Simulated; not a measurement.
# Cd2TeSe at 3 levels of theory: results, times and hardware

The system is a crystal of composition Cd2TeSe. A run at the HSE06 level (4 atoms, 4×4×4 k mesh) took 58 s, on 4 threads of an Arm Neoverse N1.

Cell: 4 atoms, space group R-3m, edges of 7.252 Å, angles of 33.3°, 25.53 Å³ per atom. Single points with forces and stress, run with an electronic-structure code. Settings: no spin polarisation.

| Method | Basis | k mesh | Gap (eV) | Pressure (GPa) | Largest force (eV/Å) | Wall time | Hardware | Notes |
| --- | --- | --- | --- | --- | --- | --- | --- | --- |
| PBE | PAW, 420 eV | 6×6×6 | none | 1.4 | 0.011 | 4.2 s | 4 threads, Arm Neoverse N1 | also fields on a grid |
| r²SCAN | PAW, 500 eV | 6×6×6 | none | 0.0 | 0.001 | 13 s | 2 threads, Arm Neoverse V1 |  |
| HSE06 | PAW, 420 eV | 4×4×4 | none | 0.1 | 0.001 | 58 s | 4 threads, Arm Neoverse N1 | also fields on a grid |

No ratio to PBE is drawn for r²SCAN or HSE06, since the runs differ in hardware or settings.

The HSE06 run was launched with `dft run input.yaml --threads 4 --pin off --max-ram 3686MiB --backend cpu --events-out ev --progress --plain --runs-dir out`.

Times are wall-clock times, each measured once on a shared host, where other jobs can slow it. The times of the program are those of a development build of December 2026. The results hold for the settings shown, and need not be converged.
